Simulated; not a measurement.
GaAlNH at 13 levels of theory: results, times and hardware

GaAlNH has 4 atoms, and is taken here as neutral and with spin multiplicity 5, which need not be its ground state. A run at the CCSDT(Q)/cc-pVDZ level (64 basis functions) took 3.5 min, on 1 thread of an Arm Neoverse N1. Every run below took under five minutes.

Neighbour distances: Ga–Al 2.50 Å, Ga–N 1.75 Å, N–H 1.02 Å. Single points, computed with an electronic-structure code. Settings: cc-pVDZ (64 functions). Hardware for each run: 1 thread of an Arm Neoverse N1.

Method    Energy (hartree)  Correlation energy (hartree)  Wall time  Notes
LDA       −2217.89654       –                             4.6 s      unrestricted
PBE       −2221.94894       –                             6.5 s      unrestricted
B97M-V    −2221.99981       –                             23 s       unrestricted
r²SCAN    −2222.37797       –                             16 s       unrestricted
HF        −2220.05556       –                             6.5 s      unrestricted
B3LYP     −2222.50162       –                             7.5 s      unrestricted
PBE0      −2222.01293       –                             8.0 s      unrestricted
ωB97M-V   −2222.28853       –                             40 s       unrestricted
B2PLYP    −2221.84386       –                             10 s       20 frozen orbitals; unrestricted
MP2       −2220.26242       −0.21300                      24 s       20 frozen orbitals; restricted open-shell; density fitting
RPA@PBE   −2220.41770       −0.40526                      10 s       20 frozen orbitals; unrestricted
CCSD(T)   −2220.30534       −0.24978                      24 s       20 frozen orbitals; unrestricted
CCSDT(Q)  −2220.30835       −0.25278                      3.5 min    20 frozen orbitals; unrestricted

No ratio to PBE is drawn for the higher levels, because of different settings or searches for a lower state. CCSDT(Q) lies 3.01 millihartree below CCSD(T).

The CCSDT(Q) run was launched with:
    dft run in.yaml --threads 1 --pin off --events-out ev --progress --plain --max-ram 2393MiB

Each time is the wall time of a single run on a host shared with other jobs, which makes it rough. The program was a development build of December 2026, and later builds may differ in speed. Unless noted, its times include a search for a lower state from other starts. Results belong to these settings; their convergence is not shown here.
